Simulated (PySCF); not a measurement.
# The cost of calculations on C5H8O2Se

C5H8O2Se (SMILES O=C1OCCCC1[SeH]) has 16 atoms, and is taken here as neutral and with spin multiplicity 1. An NMR calculation at the B3LYP/def2-SVP level (170 basis functions) took 22 s in PySCF, on 1 thread of an Arm Neoverse V1. Every run below took under a minute.

Neighbour distances include: C–Se 1.96 Å, C–O 1.20 to 1.42 Å, C–C 1.52 to 1.53 Å, Se–H 1.44 Å. NMR calculation, computed with PySCF 2.14.0 (with in-house routines). Settings: def2-SVP (170 functions); density fitting. B3LYP took 22 s on 1 thread of an Arm Neoverse V1. Result: mean C shielding 126.3 ppm, mean H shielding 29.02 ppm, HOMO–LUMO gap 5.72 eV.

The geometry is the same as above. Single point, computed with PySCF 2.14.0 (with in-house routines). Settings: pcseg-1 (165 functions); density fitting. PBE0 took 12 s on 1 thread of an Arm Neoverse V1. Result: energy −2746.32842 hartree, HOMO–LUMO gap 6.17 eV, dipole 4.59 D.

Each time is the wall time of a single run on a host shared with other jobs, which makes it rough. The results hold for the settings shown, and need not be converged.
